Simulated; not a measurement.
# What ωB97X and PBE0 cost for C2H6CrO2

C2H6CrO2 has 11 atoms, and is taken here with a charge of +1 and with spin multiplicity 2. A run at the PBE0/def2-TZVPD level (256 basis functions) needed 1.9 min, on 2 threads of an Intel Xeon Platinum 8259CL (Cascade Lake). Every run below took under five minutes.

Neighbour distances: Cr–O 1.53 Å, Cr–C 1.96 Å, C–H 1.10 Å. Single point, computed with an electronic-structure code. Settings: def2-TZVPD (256 functions); unrestricted. PBE0 took 1.9 min on 2 threads of an Intel Xeon Platinum 8259CL (Cascade Lake). Result: energy −1273.95115 hartree.

Another geometry was used too. Neighbour distances: Cr–O 1.55 Å, Cr–C 1.96 Å, C–H 1.09 Å. Single point with forces, computed with an electronic-structure code. Settings: 6-31G (75 functions); unrestricted; no search from other starts. ωB97X took 23 s on 4 threads of an Arm Neoverse V1. Result: energy −1274.09156 hartree.

The PBE0/def2-TZVPD run was launched with `dft run input.yaml --threads 2 --pin off --max-ram 5220MiB --events-out events.jsonl --progress --plain --runs-dir runs`.

Times are wall-clock times, each measured once on a shared host, where other jobs can slow it. The times of the program are those of a development build of December 2026. Unless noted, its times include a search for a lower state from other starts. The results hold for the settings shown, and need not be converged.
